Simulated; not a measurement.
# How long does r²SCAN take for BSiN2H7?

BSiN2H7 (SMILES [BH3-][Si+](N)N) has 11 atoms, and is taken here as neutral and with spin multiplicity 1. A run at the r²SCAN-D4/def2-SVP level (95 basis functions) finished in 1.8 s, on 2 threads of an Arm Neoverse V2. Every run below took under ten seconds.

Neighbour distances: Si–N 1.71 Å, B–Si 1.95 Å, N–H 1.00 to 1.01 Å, B–H 1.20 Å. Single points, computed with an electronic-structure code. Each run used 2 threads of an Arm Neoverse V2.

| Method | Basis | Energy (hartree) | HOMO–LUMO gap (eV) | Wall time | Notes |
| --- | --- | --- | --- | --- | --- |
| r²SCAN-D4 | def2-SVP (95 functions) | −427.78442 | 5.72 | 1.8 s | no search from other starts |
| HF | STO-3G (31 functions) | −421.54158 | – | 0.14 s |  |

No cost ratio is given, since the runs differ in settings.

The r²SCAN-D4/def2-SVP run was launched with `dft run input.yaml --threads 2 --pin off --max-ram 4350MiB --events-out events.jsonl --progress --plain --runs-dir runs`.

Each time is the wall time of a single run on a host shared with other jobs, which makes it rough. The times of the program are those of a development build of December 2026. Unless noted, its times include a search for a lower state from other starts. The results hold for the settings shown, and need not be converged.
